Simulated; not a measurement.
# C6H8OS at 3 levels of theory: results, times and hardware

C6H8OS (SMILES C#CC1COC(S)C1) has 16 atoms, and is taken here as neutral and with spin multiplicity 1. A run at the CCSD(T)/def2-SVP level (156 basis functions) needed 2.2 min, on 2 threads of an Intel Xeon at 2.5 GHz (Skylake/Cascade Lake). Every run below took under five minutes.

Neighbour distances include: C–S 1.85 Å, C–O 1.40 to 1.41 Å, C–C 1.22 to 1.55 Å, S–H 1.35 Å. Single points, computed with an electronic-structure code. Each run used 2 threads of an Intel Xeon at 2.5 GHz (Skylake/Cascade Lake).

| Method | Basis | Energy (hartree) | Correlation energy (hartree) | Wall time | Notes |
| --- | --- | --- | --- | --- | --- |
| MP2 | def2-TZVPP (371 functions) | −705.68695 | −1.38216 | 51 s | 12 frozen orbitals |
| CCSD(T) | def2-SVP (156 functions) | −705.04380 | −1.22401 | 2.2 min | 12 frozen orbitals |

No cost ratio is given, since the runs differ in settings.

Another geometry was used too. Neighbour distances include: C–S 1.86 Å, C–O 1.39 to 1.41 Å, C–C 1.20 to 1.54 Å, S–H 1.33 Å. Single point, run with an electronic-structure code. Settings: def2-SVP (156 functions); no search from other starts. r²SCAN-D4 took 8.1 s on 2 threads of an Intel Xeon at 2.5 GHz (Skylake/Cascade Lake). Result: energy −706.22466 hartree, HOMO–LUMO gap 5.98 eV.

The CCSD(T)/def2-SVP run was launched with `dft run input.yaml --threads 2 --pin off --max-ram 5220MiB --events-out events.jsonl --progress --plain --runs-dir runs`.

Each time is the wall time of a single run on a host shared with other jobs, which makes it rough. The times of the program are those of a development build of December 2026. Unless noted, its times include a search for a lower state from other starts. The results hold for the settings shown, and need not be converged.
